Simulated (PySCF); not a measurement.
HI2 at 7 levels of theory: results, times and hardware

HI2 (SMILES I[IH+]) has 3 atoms, and is taken here with a charge of +1 and with spin multiplicity 1. A run at the PBE0-D3(BJ)/def2-QZVPPD level (215 basis functions) finished in 10 s in PySCF, on 1 thread of an Arm Neoverse N1. Every run below took under a minute.

Neighbour distances: I–I 2.69 Å, I–H 1.64 Å. Single points, computed with PySCF 2.14.0 (with in-house routines). Settings: density fitting; core potential. Each one ran with 1 thread of an Arm Neoverse N1.

Method         Basis                        Energy (hartree)  HOMO–LUMO gap (eV)  Wall time
OPBE           def2-TZVP (106 functions)    −596.53141        1.61                7.7 s
PBE-D3(BJ)     def2-TZVP (106 functions)    −595.66984        1.51                7.7 s
r²SCAN-D3(BJ)  def2-TZVP (106 functions)    −595.91688        1.81                9.4 s
HF             def2-TZVP (106 functions)    −593.58527        9.37                1.4 s
B3LYP-D3(BJ)   def2-TZVP (106 functions)    −595.88433        3.01                3.2 s
HSE06          def2-TZVP (106 functions)    −595.71032        2.68                8.8 s
PBE0-D3(BJ)    def2-TZVP (106 functions)    −595.71503        3.46                3.1 s
PBE0-D3(BJ)    def2-QZVPPD (215 functions)  −595.71957        3.49                10 s

On like hardware and at like settings, PBE0-D3(BJ)/def2-TZVP took about 0.40 times as long as PBE-D3(BJ)/def2-TZVP. A ratio under one can come from fewer iterations or a quieter host. No ratio to PBE-D3(BJ)/def2-TZVP is drawn for r²SCAN-D3(BJ)/def2-TZVP or PBE0-D3(BJ)/def2-QZVPPD, since the runs differ in settings.

Each time is the wall time of a single run on a shared host, where other jobs can slow it. Results belong to these settings; their convergence is not shown here.
